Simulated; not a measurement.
# What PBE and HSE06 cost for Ga3Bi2As

The system is a crystal of composition Ga3Bi2As. A run at the HSE06 level (6 atoms, 6×6×6 k mesh) took 3.6 min, on one NVIDIA H100 GPU and 2 threads of an AMD EPYC 7R13 (Zen 3).

Cell: 6 atoms, space group I-4m2, edges of 9.701 Å, angles of 154.2°, 154.2° and 36.8°, 28.73 Å³ per atom. Single points with forces and stress, run with an electronic-structure code. Settings: no spin polarisation.

| Method | Basis | k mesh | Gap (eV) | Pressure (GPa) | Largest force (eV/Å) | Wall time | Hardware | Notes |
| --- | --- | --- | --- | --- | --- | --- | --- | --- |
| PBE | PAW, 420 eV | 6×6×6 | none | 2.2 | 0.086 | 6.5 s | 4 threads, Arm Neoverse V1 |  |
| r²SCAN | PAW, 500 eV | 8×8×8 | none | 0.0 | 0.000 | 36 s | 2 threads, AMD EPYC 7R13 (Zen 3) | also bands on a path |
| HSE06 | PAW, 420 eV | 6×6×6 | none | 0.1 | 0.038 | 3.6 min | 1 × NVIDIA H100 + 2 threads, AMD EPYC 7R13 (Zen 3) | also bands on a path |

No ratio to PBE is drawn for r²SCAN or HSE06, since the runs differ in hardware and settings.

Starting cell: 6 atoms, space group I-4m2, edges of 9.863 Å, angles of 154.3°, 154.3° and 36.7°, 30.06 Å³ per atom. Relaxation of cell and atoms, run with an electronic-structure code. Further output: fields on a grid. Settings: plane waves to 500 eV with PAW; an 8×8×8 k mesh; no spin polarisation. r²SCAN took 4.0 min on 2 threads of an AMD EPYC 7R13 (Zen 3). Result: relaxed volume 28.73 Å³/atom, no gap.

The r²SCAN (relaxation) run was launched with `dft run input.yaml --threads 2 --pin off --max-ram 20275MiB --backend cpu --events-out ev --progress --plain --runs-dir out`.

Each time is the wall time of a single run on a shared host, where other jobs can slow it. Other jobs may have used the GPU too. The program was a development build of December 2026, and later builds may differ in speed. The results hold for the settings shown, and need not be converged.
